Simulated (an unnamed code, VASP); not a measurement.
# The cost of calculations on NbSbTe5

The system is a crystal of composition NbSbTe5. A relaxation of cell and atoms at the r²SCAN+rVV10 level (7 atoms, 6×6×6 k mesh) finished in 2.3 min in the unnamed code, on 4 threads of an Arm Neoverse V1.

Starting cell: 7 atoms, space group Immm, edges of 7.603 Å, angles of 139.6°, 108.7° and 85.3°, 37.20 Å³ per atom. Relaxation of cell and atoms, run with the unnamed code. Settings: plane waves to 500 eV with PAW; a 6×6×6 k mesh; no spin polarisation. r²SCAN+rVV10 took 2.3 min on 4 threads of an Arm Neoverse V1. Result: relaxed volume 37.90 Å³/atom, no gap.

The cell is the same as at the start above. Single point with forces and stress, run with VASP 6.6.1. Settings: plane waves to 500 eV with PAW (Nb_sv, Sb, Te); a 6×6×6 k mesh; no spin polarisation; PBEsol. Result: no gap, pressure 0.0 GPa, largest force 0.013 eV/Å.

The r²SCAN+rVV10 run was launched with `dft run input.yaml --threads 4 --pin off --max-ram 4608MiB --backend cpu --events-out ev --progress --plain --runs-dir out`.

Each time is the wall time of a single run on a host shared with other jobs, which makes it rough. The times of the unnamed code are those of a development build of December 2026. The results hold for the settings shown, and need not be converged.
